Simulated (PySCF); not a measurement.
# What B97-2 and PBE0 cost for C8H10NP

C8H10NP (SMILES C=P1(c2ccncc2)CC1) has 20 atoms, and is taken here as neutral and with spin multiplicity 1. An NMR calculation at the PBE0/pcSseg-1 level (227 basis functions) needed 48 s in PySCF, on 1 thread of an Arm Neoverse V2. Every run below took under a minute.

Neighbour distances: C–P 1.67 to 1.84 Å, C–N 1.33 Å, C–C 1.39 to 1.52 Å, C–H 1.09 to 1.10 Å. NMR calculations, computed with PySCF 2.14.0 (with in-house routines). Settings: pcSseg-1 (227 functions); density fitting. Each one ran with 1 thread of an Arm Neoverse V2.
- B97-2: 38 s; mean C shielding 92.6 ppm, mean H shielding 27.47 ppm, HOMO–LUMO gap 3.77 eV
- PBE0 (continuum solvent, acetone; also field gradients and a triplet excitation): 48 s; mean C shielding 90.8 ppm, mean H shielding 27.16 ppm, HOMO–LUMO gap 4.28 eV

No ratio is drawn from the two times, since the runs differ in settings.

Times are wall-clock times, each measured once on a host shared with other jobs, which makes it rough. Results belong to these settings; their convergence is not shown here.
